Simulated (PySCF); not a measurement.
# C4H8OSe at 2 levels of theory: results, times and hardware

C4H8OSe (SMILES C1C[Se]CCO1) has 14 atoms, and is taken here as neutral and with spin multiplicity 1. A TDDFT calculation at the PBE0/def2-SVPD level (208 basis functions) finished in 29 s in PySCF, on 1 thread of an AMD EPYC 7R13 (Zen 3). Every run below took under a minute.

Neighbour distances: C–Se 1.97 Å, C–O 1.41 Å, C–C 1.52 Å, C–H 1.09 to 1.10 Å. TDDFT calculation with polarisability and fields on a grid, computed with PySCF 2.14.0 (with in-house routines). Settings: def2-SVPD (208 functions); density fitting. PBE0 (6 singlets and 2 triplets) took 29 s on 1 thread of an AMD EPYC 7R13 (Zen 3). Result: lowest singlet excitation 4.59 eV, HOMO–LUMO gap 6.12 eV.

Another geometry was used too. Neighbour distances: C–Se 1.98 Å, C–O 1.41 Å, C–C 1.52 Å, C–H 1.09 to 1.10 Å. Single point, computed with PySCF 2.14.0 (with in-house routines). Settings: pcSseg-1 (166 functions); density fitting. revPBE took 20 s on 1 thread of an Arm Neoverse V1. Result: energy −2633.44800 hartree, HOMO–LUMO gap 4.38 eV, dipole 0.23 D.

Each time is the wall time of a single run on a host shared with other jobs, which makes it rough. Results belong to these settings; their convergence is not shown here.
